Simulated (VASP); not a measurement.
# What PBEsol and r²SCAN cost for RuAgF6

The system is a crystal of composition RuAgF6. A run at the r²SCAN level (8 atoms, 4×4×4 k mesh) took 8.6 min in VASP, with 1 MPI rank on an Intel Xeon.

Starting cell: 8 atoms, space group Fm-3m, edges of 6.157 Å, angles of 60°, 20.63 Å³ per atom. Relaxation of cell and atoms, run with VASP 6.6.1. Further output: populations. Settings: plane waves to 600 eV with PAW (Ag, F, Ru_pv); a 5×5×5 k mesh; spin-polarised. PBEsol took 20 min with 1 MPI rank on an Intel Xeon. Result: relaxed volume 18.63 Å³/atom, gap 0.77 eV, net moment 3.00 μB.

Another cell: 8 atoms, space group Fm-3m, edges of 5.999 Å, angles of 60°, 19.08 Å³ per atom. Single point with forces, stress and populations, computed with VASP 6.6.1. Settings: plane waves to 660 eV with PAW (Ag, F, Ru_pv); a 4×4×4 k mesh; spin-polarised. r²SCAN took 8.6 min with 1 MPI rank on an Intel Xeon. Result: gap 1.04 eV, pressure 0.3 GPa, largest force 0.200 eV/Å, net moment 2.99 μB.

The time of r²SCAN includes a first step with PBE, which took 3.0 min.

Each step of the r²SCAN run was launched with `mpirun -np 1 vasp_std > vasp.out`.

Each time is the wall time of a single run on a host shared with other jobs, which makes it rough. Gaps are read on the k mesh, which can miss the band edges. Results belong to these settings; their convergence is not shown here.
